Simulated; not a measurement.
# C4H8O2S2 at 3 levels of theory: results, times and hardware

C4H8O2S2 (SMILES CCC(=S)S(C)(=O)=O) has 16 atoms, and is taken here as neutral and with spin multiplicity 1. A run at the CCSD(T)/def2-SVP level (160 basis functions) finished in 57 s, on 4 threads of an Arm Neoverse V1.

Neighbour distances: S–O 1.47 Å, C–S 1.62 to 1.85 Å, C–C 1.50 to 1.54 Å, C–H 1.10 Å. Single points, run with an electronic-structure code. Each run used 4 threads of an Arm Neoverse V1.
- MP2 (def2-TZVPP, 382 functions; 16 frozen orbitals): 16 s; energy −1102.52039 hartree, correlation energy −1.52590 hartree
- CCSD(T) (def2-SVP, 160 functions; 16 frozen orbitals): 57 s; energy −1101.62125 hartree, correlation energy −1.31764 hartree

No cost ratio is given, since the runs differ in settings.

Another geometry was used too. Neighbour distances: S–O 1.44 Å, C–S 1.60 to 1.84 Å, C–C 1.47 to 1.53 Å, C–H 1.08 to 1.09 Å. Single point, computed with an electronic-structure code. Settings: def2-SVP (160 functions); no search from other starts. r²SCAN-D4 took 2.6 s on 4 threads of an Arm Neoverse V1. Result: energy −1103.29038 hartree.

The CCSD(T)/def2-SVP run was launched with `dft run input.yaml --threads 4 --pin off --max-ram 7830MiB --events-out events.jsonl --progress --plain --runs-dir runs`.

Times are wall-clock times, each measured once on a shared host, where other jobs can slow it. The times of the program are those of a development build of December 2026. Unless noted, its times include a search for a lower state from other starts. Results belong to these settings; their convergence is not shown here.
